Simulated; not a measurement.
# Timings for C2H2LiNa: HF and r²SCAN

C2H2LiNa has 6 atoms, and is taken here as neutral and with spin multiplicity 1. A run at the r²SCAN-D4/def2-SVP level (62 basis functions) finished in 1.6 s, on 1 thread of an Arm Neoverse V2. Every run below took under ten seconds.

Neighbour distances include: Na–C 2.37 Å, Na–Li 2.55 Å, C–C 1.21 Å, Li–C 2.07 Å. Single points, computed with an electronic-structure code. Hardware for each run: 1 thread of an Arm Neoverse V2.
- r²SCAN-D4 (def2-SVP, 62 functions; no search from other starts): 1.6 s; energy −246.95430 hartree
- HF (STO-3G, 26 functions): 0.10 s; energy −243.11162 hartree

No cost ratio is given, since the runs differ in settings.

The r²SCAN-D4/def2-SVP run was launched with `dft run input.yaml --threads 1 --pin off --max-ram 2610MiB --events-out events.jsonl --progress --plain --runs-dir runs`.

Times are wall-clock times, each measured once on a host shared with other jobs, which makes it rough. The times of the program are those of a development build of December 2026. Unless noted, its times include a search for a lower state from other starts. The results hold for the settings shown, and need not be converged.
